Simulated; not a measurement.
SnNH2 at 6 levels of theory: results, times and hardware

SnNH2 has 4 atoms, and is taken here as neutral and with spin multiplicity 2. A run at the MP2/def2-TZVPP level (109 basis functions) needed 5.1 s, on 1 thread of an Arm Neoverse V2. Every run below took under a minute.

Neighbour distances: Sn–N 2.03 Å, N–H 1.02 Å. Single points, computed with an electronic-structure code. Settings: def2-TZVPP (109 functions); unrestricted; core potential. Each one ran with 1 thread of an Arm Neoverse V2.

Method   Energy (hartree)  Correlation energy (hartree)  Wall time  Notes
PBE      −270.20697        –                             4.2 s
r²SCAN   −270.32250        –                             9.0 s
HF       −268.99315        –                             3.3 s
B3LYP    −270.35235        –                             3.9 s
ωB97M-V  −270.20231        –                             30 s
MP2      −269.50170        −0.50854                      5.1 s      5 frozen orbitals

No ratio to PBE is drawn for the higher levels, because of searches for a lower state.

The MP2 run was launched with:
    dft run in.yaml --threads 1 --pin off --max-ram 3480MiB --events-out events.jsonl --progress --plain --runs-dir runs

Each time is the wall time of a single run on a shared host, where other jobs can slow it. The times of the program are those of a development build of December 2026. Unless noted, its times include a search for a lower state from other starts. Results belong to these settings; their convergence is not shown here.
